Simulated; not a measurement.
# How long does CCSD(T) take for C5H9NOS?

C5H9NOS (SMILES O=C1CC(S)CCN1) has 17 atoms, and is taken here as neutral and with spin multiplicity 1. A run at the CCSD(T)/def2-SVP level (161 basis functions) needed 54 s, on 4 threads of an Arm Neoverse V2. Every run below took under a minute.

Neighbour distances include: C–S 1.85 Å, C–O 1.22 Å, C–N 1.37 to 1.46 Å, C–C 1.52 to 1.53 Å. Single points, run with an electronic-structure code. Hardware for each run: 4 threads of an Arm Neoverse V2.

| Method | Basis | Energy (hartree) | Correlation energy (hartree) | Wall time | Notes |
| --- | --- | --- | --- | --- | --- |
| MP2 | def2-TZVPP (385 functions) | −723.02341 | −1.44682 | 12 s | 12 frozen orbitals |
| CCSD(T) | def2-SVP (161 functions) | −722.34987 | −1.27508 | 54 s | 12 frozen orbitals |

No cost ratio is given, since the runs differ in settings.

Another geometry was used too. Neighbour distances include: C–S 1.84 Å, C–O 1.21 Å, C–N 1.35 to 1.45 Å, C–C 1.52 Å. Single point, computed with an electronic-structure code. Settings: def2-SVP (161 functions); no search from other starts. r²SCAN-D4 took 2.4 s on 4 threads of an Arm Neoverse V2. Result: energy −723.56964 hartree.

The CCSD(T)/def2-SVP run was launched with `dft run input.yaml --threads 4 --pin off --max-ram 7830MiB --events-out events.jsonl --progress --plain --runs-dir runs`.

Times are wall-clock times, each measured once on a shared host, where other jobs can slow it. The times of the program are those of a development build of December 2026. Unless noted, its times include a search for a lower state from other starts. The results hold for the settings shown, and need not be converged.
